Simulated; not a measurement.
# How long does r²SCAN take for GeSi3O8?

The system is a crystal of composition GeSi3O8. A run at the r²SCAN level (12 atoms, 4×4×4 k mesh) needed 20 s, on 4 threads of an AMD EPYC 9R45 (Zen 5). Every run below took under a minute.

Cell: 12 atoms, space group P-4m2, edges of 5.361, 5.361 and 7.618 Å, angles of 90°, 18.24 Å³ per atom. Single points with forces and stress, run with an electronic-structure code. Settings: no spin polarisation. Hardware for each run: 4 threads of an AMD EPYC 9R45 (Zen 5).
- PBE (plane waves to 420 eV with PAW; 4×4×2 mesh): 0.96 s; gap 4.61 eV, pressure 0.0 GPa, largest force 0.003 eV/Å
- PBEsol (plane waves to 420 eV with PAW; 4×4×4 mesh; also bands on a path, DOS, populations and fields on a grid): 11 s; gap 4.61 eV, pressure −2.0 GPa, largest force 0.142 eV/Å
- r²SCAN (plane waves to 500 eV with PAW; 4×4×4 mesh; also bands on a path, DOS, populations and fields on a grid): 20 s; gap 5.33 eV, pressure −3.7 GPa, largest force 0.140 eV/Å

No ratio to PBE is drawn for r²SCAN, since the runs differ in settings.

The r²SCAN run was launched with `dft run input.yaml --threads 4 --pin off --max-ram 8192MiB --backend cpu --events-out ev --progress --plain --runs-dir out`.

Times are wall-clock times, each measured once on a host shared with other jobs, which makes it rough. The program was a development build of December 2026, and later builds may differ in speed. Gaps are read on the k mesh, which can miss the band edges. The results hold for the settings shown, and need not be converged.
